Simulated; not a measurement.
# Timings for C7H14N2O3S: PBE, RPA@PBE and more

C7H14N2O3S (SMILES CCn1cc[n+](C)c1.CS(=O)(=O)[O-]) has 27 atoms, and is taken here as neutral and with spin multiplicity 1. A run at the RPA@PBE/def2-SVP level (256 basis functions) finished in 16 s, on 4 threads of an Arm Neoverse V1, building on an earlier run.

Neighbour distances include: S–O 1.50 to 1.52 Å, C–S 1.81 Å, C–N 1.34 to 1.47 Å, C–C 1.38 to 1.52 Å. No bond of normal length joins C6H11N2 and CH3O3S, which come within 2.05 Å. Single points, run with an electronic-structure code. Settings: no search from other starts. Each one ran with 4 threads of an Arm Neoverse V1.

| Method | Basis | Energy (hartree) | Correlation energy (hartree) | HOMO–LUMO gap (eV) | Wall time | Notes |
| --- | --- | --- | --- | --- | --- | --- |
| PBE-D4 | def2-SVP (256 functions) | −1007.05016 | – | 2.78 | 6.0 s | started from an earlier run |
| r²SCAN-D4 | def2-TZVP (493 functions) | −1008.44709 | – | 3.54 | 22 s | started from an earlier run |
| HF | 6-31G (149 functions) | −1003.64303 | – | 13.27 | 2.5 s |  |
| B3LYP-D4 | 6-31G (149 functions) | −1008.13161 | – | 5.23 | 5.5 s |  |
| PBE0-D4 | def2-SVP (256 functions) | −1007.10626 | – | 5.39 | 11 s | started from an earlier run |
| MP2 | def2-SVP (256 functions) | −1005.56482 | −2.01179 | – | 11 s | 17 frozen orbitals; started from an earlier run |
| RPA@PBE | def2-SVP (256 functions) | −1006.55679 | −3.13206 | – | 16 s | 17 frozen orbitals; started from an earlier run |

With matching settings and hardware, B3LYP-D4/6-31G took about 2.2 times as long as HF/6-31G. No ratio to HF/6-31G is drawn for PBE0-D4/def2-SVP, MP2/def2-SVP or RPA@PBE/def2-SVP, since the runs differ in settings.

The RPA@PBE/def2-SVP run was launched with `dft run in.yaml --threads 4 --pin off --events-out ev --progress --plain --max-ram 6963MiB`.

Each time is the wall time of a single run on a shared host, where other jobs can slow it. The program was a development build of December 2026, and later builds may differ in speed. Results belong to these settings; their convergence is not shown here.
